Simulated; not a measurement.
# The cost of calculations on CoGa64O96

The system is a supercell of composition CoGa64O96 with a charge of +2 per cell. A run at the r²SCAN level (161 atoms, 1×1×1 k mesh) needed 9.2 s, on one NVIDIA H100 GPU and 4 threads of an AMD EPYC 7R13 (Zen 3). Every run below took under ten seconds.

Cell: 161 atoms, edges of 12.456, 12.333 and 11.754 Å, angles of 90°, 103.7° and 90°, 10.90 Å³ per atom. Single points with forces, run with an electronic-structure code. Settings: a 1×1×1 k mesh; spin-polarised; total moment held. Each run used one NVIDIA H100 GPU and 4 threads of an AMD EPYC 7R13 (Zen 3).
- PBE (plane waves to 420 eV with PAW (an earlier set); started from an earlier run): 3.2 s; gap 0.67 eV, largest force 0.017 eV/Å, net moment 1.00 μB
- r²SCAN (plane waves to 500 eV with PAW (an earlier set)): 9.2 s; gap 1.67 eV, net moment 1.00 μB

No cost ratio is given, since the runs differ in settings.

Each time is the wall time of a single run on a host shared with other jobs, which makes it rough. Other jobs may have used the GPU too. The times of the program are those of a development build of December 2026. With spin, its times can include a search for a lower state. Gaps lie between the cell's highest filled and lowest empty level on the k mesh. Some runs may not have reached the lowest state. Results belong to these settings; their convergence is not shown here.
